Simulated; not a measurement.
# What LDA and CCSD(T) cost for CH7AlBN

CH7AlBN has 11 atoms, and is taken here as neutral and with spin multiplicity 1. A run at the CCSD(T)/def2-TZVPP level (233 basis functions) took 6.8 min, on 2 threads of an Arm Neoverse V2. Every run below took under ten minutes.

Neighbour distances include: Al–N 1.83 Å, Al–B 2.31 Å, B–N 1.37 Å, B–C 1.56 Å. Single points, computed with an electronic-structure code. Hardware for each run: 2 threads of an Arm Neoverse V2.

| Method | Basis | Energy (hartree) | Correlation energy (hartree) | HOMO–LUMO gap (eV) | Dipole (D) | Wall time | Notes |
| --- | --- | --- | --- | --- | --- | --- | --- |
| LDA | def2-TZVPP (233 functions) | −362.26080 | – | 5.21 | – | 1.6 s |  |
| revPBE-D4 | def2-TZVPP (233 functions) | −364.39025 | – | 5.44 | – | 2.7 s |  |
| B97M-V | def2-TZVPP (233 functions) | −364.41750 | – | 5.91 | – | 13 s |  |
| r²SCAN-D4 | def2-TZVPP (233 functions) | −364.36291 | – | 6.07 | 2.11 | 6.5 s | also forces |
| CAM-B3LYP-D4 | def2-TZVPP (233 functions) | −364.40932 | – | 9.66 | – | 4.2 s |  |
| HSE06-D4 | def2-TZVPP (233 functions) | −364.18537 | – | 6.62 | – | 3.8 s |  |
| PBE0-D4 | def2-TZVPP (233 functions) | −364.19965 | – | 7.38 | – | 3.6 s |  |
| PBE-QIDH | def2-TZVPP (233 functions) | −364.09033 | – | – | – | 7.0 s | 8 frozen orbitals |
| MP2 | def2-QZVPP (451 functions) | −363.74408 | −0.61747 | – | – | 28 s | 8 frozen orbitals |
| RPA@PBE | def2-TZVPP (233 functions) | −364.08136 | −1.01231 | – | – | 7.5 s | 8 frozen orbitals |
| CCSD(T) | def2-TZVPP (233 functions) | −363.75950 | −0.64646 | – | – | 6.8 min | 8 frozen orbitals |

With matching settings and hardware, PBE-QIDH/def2-TZVPP took about 4.4 times as long as LDA/def2-TZVPP, RPA@PBE/def2-TZVPP about 4.7 times and CCSD(T)/def2-TZVPP about 260 times. No ratio to LDA/def2-TZVPP is drawn for r²SCAN-D4/def2-TZVPP or MP2/def2-QZVPP, since the runs differ in settings.

The CCSD(T)/def2-TZVPP run was launched with `dft run in.yaml --threads 2 --pin off --events-out ev --progress --plain --max-ram 4352MiB`.

Times are wall-clock times, each measured once on a host shared with other jobs, which makes it rough. The times of the program are those of a development build of December 2026. Unless noted, its times include a search for a lower state from other starts. Results belong to these settings; their convergence is not shown here.
